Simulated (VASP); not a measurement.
LiVO2: results and run times by method

The system is a slab of composition LiVO2. A run at the r²SCAN level (4 atoms, 4×4×1 shifted k mesh) needed 28 min in VASP, with 1 MPI rank on an Intel Xeon.

Cell: 4 atoms, edges of 4.918, 5.262 and 18.230 Å, angles of 90°, 90° and 100.4°. Single points with forces and stress, run with VASP 6.6.1. Settings: a 4×4×1 shifted k mesh. Hardware for each run: 1 MPI rank on an Intel Xeon.

Method  Basis                         Gap (eV)  Largest force (eV/Å)  Net moment (μB)  Wall time  Notes
PBE     PAW (Li_sv, O, V_sv), 650 eV  0.20      4.155                 2.00             11 min     spin-polarised; also populations and fields on a grid
r²SCAN  PAW (Li_sv, O, V_sv), 720 eV  0.22      4.949                 –                28 min     no spin polarisation

No cost ratio is given, since the runs differ in settings. The forces show that the atoms are well away from equilibrium. The time of r²SCAN includes a first step with PBE, which took 7.0 min.

Each step of the r²SCAN run was launched with:
    mpirun -np 1 vasp_std > vasp.out

Times are wall-clock times, each measured once on a host shared with other jobs, which makes it rough. Gaps lie between the cell's highest filled and lowest empty level on the k mesh. The results hold for the settings shown, and need not be converged.
